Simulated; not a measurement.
# How long does r²SCAN take for InBiO3?

The system is a crystal of composition InBiO3. A run at the r²SCAN level (10 atoms, 6×6×6 k mesh) finished in 20 s, on 1 thread of an Intel Xeon 6975P-C (Granite Rapids). Every run below took under a minute.

Starting cell: 10 atoms, space group R-3, edges of 6.057 Å, angles of 56.7°, 14.51 Å³ per atom. Relaxation of cell and atoms, run with an electronic-structure code. Settings: plane waves to 420 eV with PAW; a 3×3×3 k mesh; no spin polarisation. PBE took 12 s on 1 thread of an Intel Xeon 6975P-C (Granite Rapids). Result: relaxed volume 15.09 Å³/atom, gap 1.93 eV.

Another cell: 10 atoms, space group R-3, edges of 6.102 Å, angles of 57.3°, 15.05 Å³ per atom. Single point with forces and stress, computed with an electronic-structure code. Settings: plane waves to 500 eV with PAW; a 6×6×6 k mesh; no spin polarisation. r²SCAN took 20 s on 1 thread of an Intel Xeon 6975P-C (Granite Rapids). Result: gap 1.95 eV, pressure −4.9 GPa, largest force 0.147 eV/Å.

The r²SCAN run was launched with `dft run input.yaml --threads 1 --pin off --max-ram 2560MiB --backend cpu --events-out ev --progress --plain --runs-dir out`.

Times are wall-clock times, each measured once on a host shared with other jobs, which makes it rough. The times of the program are those of a development build of December 2026. Gaps are read on the k mesh, which can miss the band edges. The results hold for the settings shown, and need not be converged.
